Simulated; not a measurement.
C6H14: results and run times by method

C6H14 (SMILES CCC(C)CC) has 20 atoms, and is taken here as neutral and with spin multiplicity 3, which need not be its ground state. A run at the B3LYP/6-31G* level (118 basis functions) needed 2.3 min, on 1 thread of an Arm Neoverse V1. Every run below took under five minutes.

Neighbour distances: C–C 1.52 to 1.53 Å, C–H 1.09 to 1.10 Å. Single points, run with an electronic-structure code. Settings: unrestricted. Each one ran with 1 thread of an Arm Neoverse V1.

Method  Basis                   Energy (hartree)  Wall time
HF      3-21G (82 functions)    −233.67589        6.0 s
B3LYP   6-31G* (118 functions)  −236.73693        2.3 min

No cost ratio is given, since the runs differ in settings.

The B3LYP/6-31G* run was launched with:
    dft run run.yaml --threads 1 --pin off --max-ram 3480MiB --events-out events.jsonl --progress --plain --runs-dir runs

Times are wall-clock times, each measured once on a host shared with other jobs, which makes it rough. The times of the program are those of a development build of December 2026. Unless noted, its times include a search for a lower state from other starts. Results belong to these settings; their convergence is not shown here.
